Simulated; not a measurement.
# C2H5IO at 11 levels of theory: results, times and hardware

C2H5IO (SMILES COCI) has 9 atoms, and is taken here as neutral and with spin multiplicity 1. A run at the CCSD(T)/def2-TZVPP level (213 basis functions) took 2.3 min, on 4 threads of an Arm Neoverse V1. Every run below took under five minutes.

Neighbour distances: C–I 2.21 Å, C–O 1.35 to 1.41 Å, C–H 1.09 to 1.10 Å. Single points, run with an electronic-structure code. Settings: core potential. Hardware for each run: 4 threads of an Arm Neoverse V1.

| Method | Basis | Energy (hartree) | Correlation energy (hartree) | HOMO–LUMO gap (eV) | Dipole (D) | Wall time | Notes |
| --- | --- | --- | --- | --- | --- | --- | --- |
| BLYP-D4 | def2-TZVPP (213 functions) | −452.10428 | – | 4.20 | – | 1.6 s |  |
| revPBE-D4 | def2-TZVPP (213 functions) | −452.21379 | – | 4.31 | – | 1.5 s |  |
| B97M-V | def2-TZVPP (213 functions) | −452.16054 | – | 4.81 | – | 8.0 s |  |
| r²SCAN-D4 | def2-TZVPP (213 functions) | −452.23092 | – | 4.76 | 2.41 | 4.1 s | also forces |
| BHLYP-D4 | def2-TZVPP (213 functions) | −452.06777 | – | 8.26 | – | 3.1 s |  |
| HSE06-D4 | def2-TZVPP (213 functions) | −452.03022 | – | 5.56 | – | 2.5 s |  |
| PBE0-D4 | def2-TZVPP (213 functions) | −452.04023 | – | 6.33 | – | 2.2 s |  |
| PBE-QIDH | def2-TZVPP (213 functions) | −451.85985 | – | – | – | 4.5 s | 7 frozen orbitals |
| MP2 | def2-QZVPP (403 functions) | −451.51924 | −1.29916 | – | – | 17 s | 7 frozen orbitals |
| RPA@PBE | def2-TZVPP (213 functions) | −451.73630 | −1.57134 | – | – | 5.0 s | 7 frozen orbitals |
| CCSD(T) | def2-TZVPP (213 functions) | −451.32701 | −1.11548 | – | – | 2.3 min | 7 frozen orbitals |

At the same numerical settings on the same kind of machine, PBE-QIDH/def2-TZVPP took about 2.8 times as long as BLYP-D4/def2-TZVPP, RPA@PBE/def2-TZVPP about 3.1 times and CCSD(T)/def2-TZVPP about 85 times. No ratio to BLYP-D4/def2-TZVPP is drawn for r²SCAN-D4/def2-TZVPP or MP2/def2-QZVPP, since the runs differ in settings.

The CCSD(T)/def2-TZVPP run was launched with `dft run in.yaml --threads 4 --pin off --events-out ev --progress --plain --max-ram 10444MiB`.

Each time is the wall time of a single run on a host shared with other jobs, which makes it rough. The times of the program are those of a development build of December 2026. Unless noted, its times include a search for a lower state from other starts. Results belong to these settings; their convergence is not shown here.
